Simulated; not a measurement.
# NbSi22O48 at 3 levels of theory: results, times and hardware

The system is a supercell of composition NbSi22O48 with a charge of −3 per cell. A run at the HSE06 level (71 atoms, 1×1×1 k mesh) took 94 s, on 8 threads of an Intel Xeon Platinum 8259CL (Cascade Lake), building on an earlier run. Every run below took under five minutes.

Cell: 71 atoms, edges of 10.042, 10.042 and 11.019 Å, angles of 90°, 90° and 120°, 13.55 Å³ per atom. Single points with forces, computed with an electronic-structure code. Settings: a 1×1×1 k mesh; no spin polarisation. Hardware for each run: 8 threads of an Intel Xeon Platinum 8259CL (Cascade Lake).
- PBE (plane waves to 420 eV with PAW (an earlier set); started from an earlier run): 4.4 s; gap 2.57 eV, largest force 0.034 eV/Å
- r²SCAN (plane waves to 500 eV with PAW (an earlier set)): 13 s; gap 2.95 eV, largest force 0.606 eV/Å
- HSE06 (plane waves to 420 eV with PAW (an earlier set); started from an earlier run; also populations and analysis of states): 94 s; gap 4.16 eV, largest force 1.335 eV/Å

No ratio to PBE is drawn for r²SCAN or HSE06, since the runs differ in settings. From PBE to HSE06 the gap goes from 2.57 to 4.16 eV.

The HSE06 run was launched with `dft run input.yaml --threads 8 --pin off --max-ram 19783MiB --backend cpu --events-out ev --progress --plain --runs-dir out`.

Each time is the wall time of a single run on a host shared with other jobs, which makes it rough. The times of the program are those of a development build of December 2026. Gaps lie between the cell's highest filled and lowest empty level on the k mesh. The 1×1×1 mesh is coarse, and a denser one would cost more. Results belong to these settings; their convergence is not shown here.
